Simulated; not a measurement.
# C2H6LiN at 6 levels of theory: results, times and hardware

C2H6LiN has 10 atoms, and is taken here as neutral and with spin multiplicity 1. A run at the CCSD(T)/def2-TZVPP level (196 basis functions) needed 63 s, on 2 threads of an Arm Neoverse V1. Every run below took under five minutes.

Neighbour distances include: C–N 1.44 Å, C–C 1.52 Å, Li–N 1.74 Å, N–H 1.01 Å. Single points, run with an electronic-structure code. Settings: def2-TZVPP (196 functions). Each one ran with 2 threads of an Arm Neoverse V1.
- PBE-D4: 2.3 s; energy −141.94259 hartree
- r²SCAN-D4: 4.3 s; energy −142.05421 hartree
- B3LYP-D4: 3.0 s; energy −142.16734 hartree
- PBE0-D4: 2.8 s; energy −141.96222 hartree, HOMO–LUMO gap 3.42 eV
- ωB97M-V: 9.5 s; energy −142.06197 hartree
- CCSD(T) (3 frozen orbitals): 63 s; energy −141.84129 hartree, correlation energy −0.67717 hartree

With matching settings and hardware, r²SCAN-D4 took about 1.8 times as long as PBE-D4, ωB97M-V about 4.1 times and CCSD(T) about 27 times.

The CCSD(T) run was launched with `dft run in.yaml --threads 2 --pin off --events-out ev --progress --plain --max-ram 4352MiB`.

Each time is the wall time of a single run on a shared host, where other jobs can slow it. The program was a development build of December 2026, and later builds may differ in speed. Unless noted, its times include a search for a lower state from other starts. Results belong to these settings; their convergence is not shown here.
